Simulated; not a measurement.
Timings for C4H5NOS2: HF and r²SCAN

C4H5NOS2 (SMILES CS(=O)c1cncs1) has 13 atoms, and is taken here as neutral and with spin multiplicity 1. A run at the r²SCAN-D4/def2-SVP level (145 basis functions) needed 2.0 s, on 4 threads of an Arm Neoverse V1. Every run below took under ten seconds.

Neighbour distances include: S–O 1.46 Å, C–S 1.73 to 1.85 Å, C–N 1.28 to 1.35 Å, C–C 1.36 Å. Single points, run with an electronic-structure code. Each one ran with 4 threads of an Arm Neoverse V1.

Method     Basis                     Energy (hartree)  Wall time  Notes
r²SCAN-D4  def2-SVP (145 functions)  −1081.05299       2.0 s      no search from other starts
HF         STO-3G (53 functions)     −1066.25810       0.24 s

No ratio is drawn from the two times, since the runs differ in settings.

The r²SCAN-D4/def2-SVP run was launched with:
    dft run input.yaml --threads 4 --pin off --max-ram 7830MiB --events-out events.jsonl --progress --plain --runs-dir runs

Times are wall-clock times, each measured once on a shared host, where other jobs can slow it. The program was a development build of December 2026, and later builds may differ in speed. Unless noted, its times include a search for a lower state from other starts. Results belong to these settings; their convergence is not shown here.
